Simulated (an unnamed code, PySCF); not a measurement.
# Si2H5OCl: results and run times by method

Si2H5OCl has 9 atoms, and is taken here as neutral and with spin multiplicity 1. A run at the CCSD(T)/def2-TZVPP level (227 basis functions) took 21 s in the unnamed code, on 4 threads of an AMD EPYC 9R45 (Zen 5). Every run below took under a minute.

Neighbour distances: Si–Cl 2.08 Å, Si–O 1.68 to 1.85 Å, Si–H 1.48 to 1.65 Å. The geometry comes from a search for a transition state. Single points, computed with the unnamed code. Hardware for each run: 4 threads of an AMD EPYC 9R45 (Zen 5).

| Method | Basis | Energy (hartree) | Correlation energy (hartree) | HOMO–LUMO gap (eV) | Wall time | Notes |
| --- | --- | --- | --- | --- | --- | --- |
| BLYP-D4 | def2-TZVPP (227 functions) | −1117.48254 | – | – | 0.70 s |  |
| PBE-D4 | def2-TZVPP (227 functions) | −1116.92413 | – | – | 0.70 s |  |
| B97M-V | def2-TZVPP (227 functions) | −1117.19668 | – | – | 2.3 s |  |
| r²SCAN-D4 | def2-TZVPP (227 functions) | −1117.37003 | – | – | 1.2 s |  |
| HF | STO-3G (37 functions) | −1102.48384 | – | – | 0.10 s |  |
| B3LYP-D4 | def2-TZVPP (227 functions) | −1117.56272 | – | – | 0.95 s |  |
| PBE0-D4 | def2-TZVPP (227 functions) | −1117.01255 | – | 4.92 | 1.1 s |  |
| ωB97M-V | def2-TZVPP (227 functions) | −1117.38999 | – | – | 2.6 s |  |
| PBE-QIDH | def2-TZVPP (227 functions) | −1116.74068 | – | – | 1.8 s | 16 frozen orbitals |
| MP2 | def2-QZVPP (417 functions) | −1115.98884 | −0.75759 | – | 7.0 s | 16 frozen orbitals |
| RPA@PBE | def2-TZVPP (227 functions) | −1116.32472 | −1.19189 | – | 1.4 s | 16 frozen orbitals |
| CCSD(T) | def2-TZVPP (227 functions) | −1115.97330 | −0.77740 | – | 21 s | 16 frozen orbitals |

On like hardware and at like settings, PBE-QIDH/def2-TZVPP took about 0.78 times as long as B97M-V/def2-TZVPP, RPA@PBE/def2-TZVPP about 0.63 times and CCSD(T)/def2-TZVPP about 8.9 times. A ratio under one can come from fewer iterations or a quieter host. No ratio to B97M-V/def2-TZVPP is drawn for B3LYP-D4/def2-TZVPP or MP2/def2-QZVPP, because of different settings or a very short run.

Another geometry was used too. Neighbour distances: Si–Cl 2.07 Å, Si–O 1.64 to 1.67 Å, Si–H 1.48 to 1.49 Å. NMR calculations, computed with PySCF 2.14.0 (with in-house routines). Settings: pcSseg-2 (235 functions); density fitting. Each run used 1 thread of an Arm Neoverse V2.

| Method | Mean H shielding (ppm) | HOMO–LUMO gap (eV) |
| --- | --- | --- |
| PBE | 25.68 | 6.27 |
| B3LYP | 26.19 | 8.10 |

The CCSD(T)/def2-TZVPP run was launched with `dft run in.yaml --threads 4 --pin off --events-out ev --progress --plain --max-ram 9574MiB`.

Each time is the wall time of a single run on a shared host, where other jobs can slow it. The times of the unnamed code are those of a development build of December 2026. Unless noted, its times include a search for a lower state from other starts. Results belong to these settings; their convergence is not shown here.
